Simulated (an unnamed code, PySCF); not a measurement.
# How long does CCSD(T) take for SiHOBr3?

SiHOBr3 (SMILES O[Si](Br)(Br)Br) has 6 atoms, and is taken here as neutral and with spin multiplicity 1. A run at the CCSD(T)/def2-TZVPP level (231 basis functions) took 6.8 min in the unnamed code, on 4 threads of an Arm Neoverse V2.

Neighbour distances: Si–Br 2.18 to 2.20 Å, Si–O 1.62 Å, O–H 0.96 Å. Single points, run with the unnamed code. Each run used 4 threads of an Arm Neoverse V2.

| Method | Basis | Energy (hartree) | Correlation energy (hartree) | HOMO–LUMO gap (eV) | Dipole (D) | Wall time | Notes |
| --- | --- | --- | --- | --- | --- | --- | --- |
| LDA | def2-TZVPP (231 functions) | −8075.68153 | – | 5.25 | – | 1.9 s |  |
| BLYP-D4 | def2-TZVPP (231 functions) | −8088.11044 | – | 5.26 | – | 3.4 s |  |
| B97M-V | def2-TZVPP (231 functions) | −8086.55103 | – | 6.20 | – | 15 s |  |
| r²SCAN-D4 | def2-TZVPP (231 functions) | −8087.93590 | – | 6.02 | 1.51 | 8.0 s | also forces |
| HF | def2-TZVPD (263 functions) | −8081.88163 | – | – | 1.56 | 27 s | also forces |
| HSE06-D4 | def2-TZVPP (231 functions) | −8086.95600 | – | 6.78 | – | 7.5 s |  |
| LC-ωPBE | def2-TZVPP (231 functions) | −8086.83176 | – | 12.54 | – | 4.3 s |  |
| PBE0-D4 | def2-TZVPP (231 functions) | −8086.95230 | – | 7.55 | – | 7.0 s |  |
| PBE-QIDH | def2-TZVPP (231 functions) | −8085.92739 | – | – | – | 11 s | 33 frozen orbitals |
| MP2 | def2-QZVPP (424 functions) | −8084.20329 | −2.16117 | – | – | 36 s | 33 frozen orbitals |
| RPA@PBE | def2-TZVPP (231 functions) | −8083.55453 | −1.74644 | – | – | 7.5 s | 33 frozen orbitals |
| CCSD(T) | def2-TZVPP (231 functions) | −8083.11354 | −1.23218 | – | – | 6.8 min | 33 frozen orbitals |

On like hardware and at like settings, PBE-QIDH/def2-TZVPP took about 5.7 times as long as LDA/def2-TZVPP, RPA@PBE/def2-TZVPP about 4.0 times and CCSD(T)/def2-TZVPP about 220 times. No ratio to LDA/def2-TZVPP is drawn for r²SCAN-D4/def2-TZVPP or MP2/def2-QZVPP, since the runs differ in settings.

Neighbour distances: Si–Br 2.18 to 2.20 Å, Si–O 1.62 Å, O–H 0.96 Å. Single points, run with PySCF 2.14.0. Settings: def2-TZVPP (231 functions); density fitting. Each run used 2 threads of an AMD EPYC 7R43 (Zen 3).

| Method | Energy (hartree) | Correlation energy (hartree) | HOMO–LUMO gap (eV) | Dipole (D) | Notes |
| --- | --- | --- | --- | --- | --- |
| PBE-D4 | −8086.65771 | – | 5.36 | 1.45 |  |
| r²SCAN-D4 | −8087.93559 | – | 6.02 | 1.51 |  |
| ωB97M-V | −8087.57375 | – | 11.68 | 1.51 |  |
| B2PLYP | −8086.61492 | – | – | – | 48 frozen orbitals |
| MP2 | −8082.71397 | −0.83284 | – | – | 48 frozen orbitals |
| CCSD(T) | −8082.79260 | −0.91147 | – | – | 48 frozen orbitals |

MP2 gives 91 % of the correlation energy of CCSD(T).

The CCSD(T)/def2-TZVPP (unnamed code) run was launched with `dft run in.yaml --threads 4 --pin off --events-out ev --progress --plain --max-ram 11315MiB`.

Each time is the wall time of a single run on a host shared with other jobs, which makes it rough. The times of the unnamed code are those of a development build of December 2026. Unless noted, its times include a search for a lower state from other starts. The results hold for the settings shown, and need not be converged.
